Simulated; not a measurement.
# Zn36NO34 at 2 levels of theory: results, times and hardware

The system is a supercell of composition Zn36NO34 with a charge of +1 per cell. A run at the r²SCAN level (71 atoms, 2×2×2 shifted k mesh) needed 2.1 min, on 8 threads of an Arm Neoverse V2. Every run below took under five minutes.

Cell: 71 atoms, edges of 9.840, 9.840 and 10.588 Å, angles of 90°, 90° and 120°, 12.50 Å³ per atom. Single points with forces, run with an electronic-structure code. Settings: a 2×2×2 shifted k mesh; no spin polarisation. Each one ran with 8 threads of an Arm Neoverse V2.

| Method | Basis | Gap (eV) | Largest force (eV/Å) | Wall time | Notes |
| --- | --- | --- | --- | --- | --- |
| PBE | PAW (an earlier set), 420 eV | 1.19 | 0.081 | 82 s | started from an earlier run; also populations and analysis of states |
| r²SCAN | PAW (an earlier set), 500 eV | 1.44 | 0.172 | 2.1 min |  |

No ratio is drawn from the two times, since the runs differ in settings.

The r²SCAN run was launched with `dft run input.yaml --threads 8 --pin off --max-ram 19783MiB --backend cpu --events-out ev --progress --plain --runs-dir out`.

Times are wall-clock times, each measured once on a shared host, where other jobs can slow it. The times of the program are those of a development build of December 2026. Gaps lie between the cell's highest filled and lowest empty level on the k mesh. The results hold for the settings shown, and need not be converged.
